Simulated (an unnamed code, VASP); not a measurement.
# Timings for MgSiSb2: PBE, HSE06 and more

The system is a crystal of composition MgSiSb2. A run at the HSE06 level (8 atoms, 4×4×2 k mesh) took 53 s in the unnamed code, on one NVIDIA H100 GPU and 2 threads of an AMD EPYC 7R13 (Zen 3).

Cell: 8 atoms, space group P-4m2, edges of 4.348, 4.348 and 12.922 Å, angles of 90°, 30.54 Å³ per atom. Single points with forces, stress and bands on a path, computed with the unnamed code. Settings: no spin polarisation.
- PBE (plane waves to 420 eV with PAW; 6×6×2 mesh; also fields on a grid): 26 s on 2 threads of an AMD EPYC 7R13 (Zen 3); no gap, pressure 1.1 GPa, largest force 0.071 eV/Å
- r²SCAN (plane waves to 500 eV with PAW; 6×6×2 mesh; also fields on a grid): 24 s on 2 threads of an AMD EPYC 7R13 (Zen 3); no gap, pressure 0.0 GPa, largest force 0.001 eV/Å
- HSE06 (plane waves to 420 eV with PAW; 4×4×2 mesh): 53 s on one NVIDIA H100 GPU and 2 threads of an AMD EPYC 7R13 (Zen 3); no gap, pressure −0.2 GPa, largest force 0.083 eV/Å

No ratio to PBE is drawn for r²SCAN or HSE06, since the runs differ in hardware or settings.

Starting cell: 8 atoms, space group P-4m2, edges of 4.327, 4.327 and 12.905 Å, angles of 90°, 30.20 Å³ per atom. Relaxation of cell and atoms, computed with VASP 6.6.1. Settings: plane waves to 660 eV with PAW (Mg, Sb, Si); a 6×6×2 k mesh; no spin polarisation; r²SCAN+rVV10 with 1 MPI rank on an Intel Xeon. Result: relaxed volume 30.32 Å³/atom, no gap.

r²SCAN+rVV10 includes a first relaxation with PBE.

Starting cell: 4 atoms, space group P-4m2, edges of 4.303, 4.303 and 6.526 Å, angles of 90°, 30.21 Å³ per atom. Relaxation of cell and atoms, run with VASP 6.6.1. Settings: plane waves to 600 eV with PAW (Mg, Sb, Si); a 4×4×2 k mesh; no spin polarisation; HSE06 with 1 MPI rank on an AMD EPYC (Zen 5). Result: relaxed volume 29.81 Å³/atom, gap 0.19 eV.

HSE06 includes a first relaxation with PBE.

Each step of the HSE06 (VASP) run was launched with `mpirun -np 1 vasp_std > vasp.out`.

Times are wall-clock times, each measured once on a host shared with other jobs, which makes it rough. Other jobs may have used the GPU too. The unnamed code was a development build of December 2026, and later builds may differ in speed. Gaps are read on the k mesh, which can miss the band edges. Results belong to these settings; their convergence is not shown here.
